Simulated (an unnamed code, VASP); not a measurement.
# How long does HSE06 take for NiSi?

The system is a crystal of composition NiSi. A run at the HSE06 level (4 atoms, 6×6×4 k mesh) needed 79 s in the unnamed code, on 4 threads of an AMD EPYC 7571.

Cell: 4 atoms, space group Pmmn, edges of 2.992, 3.237 and 4.673 Å, angles of 90°, 11.31 Å³ per atom. Single points with forces and stress, run with the unnamed code. Settings: no spin polarisation.
- PBEsol (plane waves to 420 eV with PAW (an earlier set); 6×4×4 mesh): 1.7 s on 2 threads of an Intel Xeon at 2.3 GHz; no gap, pressure −0.1 GPa, largest force 0.137 eV/Å
- r²SCAN (plane waves to 500 eV with PAW (an earlier set); 14×12×10 mesh): 81 s on 2 threads of an AMD EPYC (Zen 3); no gap, pressure 0.5 GPa, largest force 0.098 eV/Å
- HSE06 (plane waves to 420 eV with PAW (an earlier set); 6×6×4 mesh): 79 s on 4 threads of an AMD EPYC 7571; no gap, pressure −0.6 GPa, largest force 0.035 eV/Å

No ratio to PBEsol is drawn for r²SCAN or HSE06, since the runs differ in hardware and settings.

Starting cell: 4 atoms, space group Pmmn, edges of 2.943, 3.280 and 4.677 Å, angles of 90°, 11.29 Å³ per atom. Relaxations of cell and atoms, run with VASP 6.6.1. Settings: plane waves to 600 eV with PAW (Ni, Si); a 12×12×8 k mesh; no spin polarisation. Hardware for each run: 2 MPI ranks on an Intel Xeon Platinum 8488C (Sapphire Rapids).
- PBEsol: relaxed volume 11.30 Å³/atom, no gap
- r²SCAN: relaxed volume 11.31 Å³/atom, no gap

The HSE06 run was launched with `dft run input.yaml --threads 4 --pin off --max-ram 10240MiB --backend cpu --events-out ev --progress --plain --runs-dir out`.

Each time is the wall time of a single run on a host shared with other jobs, which makes it rough. The times of the unnamed code are those of a development build of December 2026. The 6×4×4 mesh is coarse, and a denser one would cost more. Results belong to these settings; their convergence is not shown here.
